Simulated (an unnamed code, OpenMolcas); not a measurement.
# Timings for C4H5NS: PBE, CCSD(T) and more

C4H5NS has 11 atoms, and is taken here with a charge of +1 and with spin multiplicity 2. A run at the CCSD(T)/cc-pVDZ level (113 basis functions) needed 6.1 min in the unnamed code, on 1 thread of an Arm Neoverse V1.

Neighbour distances: C–S 1.71 Å, C–N 1.29 to 1.37 Å, C–C 1.36 to 1.49 Å, C–H 1.08 to 1.09 Å. Single points, computed with the unnamed code. Settings: cc-pVDZ (113 functions); unrestricted. Each one ran with 1 thread of an Arm Neoverse V1.

| Method | Energy (hartree) | Correlation energy (hartree) | Wall time | Notes |
| --- | --- | --- | --- | --- |
| BLYP | −607.96788 | – | 23 s |  |
| PBE | −607.62585 | – | 23 s |  |
| r²SCAN | −607.91576 | – | 49 s |  |
| HF | −606.07957 | – | 21 s |  |
| B3LYP | −608.07009 | – | 32 s |  |
| PBE0 | −607.67443 | – | 34 s |  |
| ωB97M-V | −607.94890 | – | 4.6 min |  |
| B2PLYP | −607.69247 | – | 39 s | 10 frozen orbitals |
| MP2 | −606.85598 | −0.77641 | 17 s | 10 frozen orbitals |
| RPA@PBE | −607.28289 | −1.26652 | 47 s | 10 frozen orbitals |
| CCSD(T) | −606.94489 | −0.86532 | 6.1 min | 10 frozen orbitals |

No ratio to PBE is drawn for the higher levels, because of different settings or searches for a lower state. MP2 gives 90 % of the correlation energy of CCSD(T).

The geometry is the same as above. Single points, computed with OpenMolcas 26.06. Settings: cc-pVDZ (113 functions); unrestricted. Each run used 1 thread of an Arm Neoverse V1.

| Method | Energy (hartree) |
| --- | --- |
| PBE | −607.62585 |
| r²SCAN | −607.91573 |
| HF | −606.07957 |
| B3LYP | −608.07009 |

No ratio to PBE is drawn for r²SCAN or B3LYP, because of possibly different loads on the hosts.

The CCSD(T) run was launched with `dft run in.yaml --threads 1 --pin off --max-ram 3480MiB --events-out events.jsonl --progress --plain --runs-dir runs`.

Times are wall-clock times, each measured once on a host shared with other jobs, which makes it rough. The unnamed code was a development build of December 2026, and later builds may differ in speed. Unless noted, its times include a search for a lower state from other starts. The results hold for the settings shown, and need not be converged.
